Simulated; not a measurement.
# How long does r²SCAN take for Fe11?

The system is a slab of composition Fe11. A run at the r²SCAN level (11 atoms, 8×13×1 k mesh) finished in 8.2 min, on 4 threads of an Arm Neoverse V1.

Starting cell: 11 atoms, edges of 3.942, 2.414 and 27.379 Å, angles of 90°. Relaxation of the atoms, run with an electronic-structure code. Further output: populations. Settings: plane waves to 420 eV with PAW (an earlier set); an 8×14×1 k mesh; spin-polarised. PBEsol took 6.8 min on 4 threads of an Arm Neoverse V1. Result: no gap, net moment 24.59 μB.

Another structure of this composition: 11 atoms, edges of 4.051, 2.481 and 27.695 Å, angles of 90°. Single point with forces and populations, run with an electronic-structure code. Settings: plane waves to 500 eV with PAW (an earlier set); an 8×13×1 k mesh; spin-polarised. r²SCAN took 8.2 min on 4 threads of an Arm Neoverse V1. Result: no gap, largest force 0.507 eV/Å, net moment 30.29 μB.

The forces show that the atoms are well away from equilibrium.

The r²SCAN run was launched with `dft run input.yaml --threads 4 --pin off --max-ram 10240MiB --backend cpu --events-out ev --progress --plain --runs-dir out`.

Each time is the wall time of a single run on a shared host, where other jobs can slow it. The times of the program are those of a development build of December 2026. With spin, its times can include a search for a lower state. Some runs may not have reached the lowest state. The results hold for the settings shown, and need not be converged.
